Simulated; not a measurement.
# C48H26S2: results and run times by method

C48H26S2 (SMILES SC#Cc1ccc(C#Cc2ccc(C#Cc3ccc(C#Cc4ccc(C#Cc5ccc(C#Cc6ccc(S)cc6)cc5)cc4)cc3)cc2)cc1) has 76 atoms, and is taken here as neutral and with spin multiplicity 3, which need not be its ground state. A run at the PBE0-D4/def2-SVP level (838 basis functions) needed 18 s, on one NVIDIA H100 GPU and 4 threads of an AMD EPYC 7R13 (Zen 3). Every run below took under a minute.

Neighbour distances: C–S 1.69 to 1.77 Å, C–C 1.23 to 1.42 Å, S–H 1.36 to 1.37 Å, C–H 1.10 Å. Single points, run with an electronic-structure code. Settings: def2-SVP (838 functions); unrestricted; no search from other starts; density fitting. Hardware for each run: one NVIDIA H100 GPU and 4 threads of an AMD EPYC 7R13 (Zen 3).
- PBE-D4 (started from an earlier run): 9.0 s; energy −2636.66830 hartree
- PBE0-D4: 18 s; energy −2636.82098 hartree

No ratio is drawn from the two times, since the runs differ in settings.

The PBE0-D4 run was launched with `dft run in.yaml --threads 4 --pin off --events-out ev --progress --plain --max-ram 41984MiB --backend cuda --devices 0, --max-vram 37GiB`.

Each time is the wall time of a single run on a host shared with other jobs, which makes it rough. Other jobs may have used the GPU too. The program was a development build of December 2026, and later builds may differ in speed. Results belong to these settings; their convergence is not shown here.
